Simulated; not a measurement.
How long does CCSD(T) take for C4H7BN2?

C4H7BN2 (SMILES Bn1ccc(C)n1) has 14 atoms, and is taken here as neutral and with spin multiplicity 1. A run at the CCSD(T)/def2-SVP level (133 basis functions) took 39 s, on 2 threads of an Arm Neoverse V2.

Neighbour distances include: N–N 1.38 Å, C–N 1.33 to 1.39 Å, C–C 1.37 to 1.49 Å, B–N 1.43 Å. Single points, computed with an electronic-structure code. Each run used 2 threads of an Arm Neoverse V2.

Method   Basis                       Energy (hartree)  Correlation energy (hartree)  Wall time  Notes
MP2      def2-TZVPP (315 functions)  −290.38159        −1.15099                      15 s       7 frozen orbitals
CCSD(T)  def2-SVP (133 functions)    −289.94330        −1.03380                      39 s       7 frozen orbitals

No cost ratio is given, since the runs differ in settings.

Another geometry was used too. Neighbour distances include: N–N 1.36 Å, C–N 1.31 to 1.38 Å, C–C 1.36 to 1.48 Å, B–N 1.41 Å. Single point, computed with an electronic-structure code. Settings: def2-SVP (133 functions); no search from other starts. r²SCAN-D4 took 3.3 s on 2 threads of an Arm Neoverse V2. Result: energy −290.60346 hartree, HOMO–LUMO gap 4.51 eV.

The CCSD(T)/def2-SVP run was launched with:
    dft run input.yaml --threads 2 --pin off --max-ram 5220MiB --events-out events.jsonl --progress --plain --runs-dir runs

Each time is the wall time of a single run on a host shared with other jobs, which makes it rough. The times of the program are those of a development build of December 2026. Unless noted, its times include a search for a lower state from other starts. Results belong to these settings; their convergence is not shown here.
